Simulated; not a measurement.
# C2H5ClGaN: results and run times by method

C2H5ClGaN has 10 atoms, and is taken here as neutral and with spin multiplicity 1. A geometry optimisation at the PBE0-D4/def2-SVP level (117 basis functions) needed 2.3 min, on 2 threads of an Intel Xeon at 2.5 GHz (Skylake/Cascade Lake).

Neighbour distances at the start include: Ga–Cl 1.92 Å, C–N 1.49 Å, C–C 1.52 Å, Ga–H 1.80 Å. Geometry optimisations, computed with an electronic-structure code. Settings: def2-SVP (117 functions).

| Method | Energy (hartree) | Dipole (D) | Wall time | Hardware |
| --- | --- | --- | --- | --- |
| revPBE-D4 | −2518.33629 | 5.10 | 43 s | 2 threads, Arm Neoverse V1 |
| PBE0-D4 | −2518.01822 | 5.44 | 2.3 min | 2 threads, Intel Xeon at 2.5 GHz (Skylake/Cascade Lake) |

No cost ratio is given, since the runs differ in hardware and settings.

The PBE0-D4 run was launched with `dft run input.yaml --threads 2 --pin off --max-ram 3072MiB --backend cpu --events-out ev --progress --plain --runs-dir out`.

Times are wall-clock times, each measured once on a shared host, where other jobs can slow it. The times of the program are those of a development build of December 2026. Unless noted, its times include a search for a lower state from other starts. The results hold for the settings shown, and need not be converged.
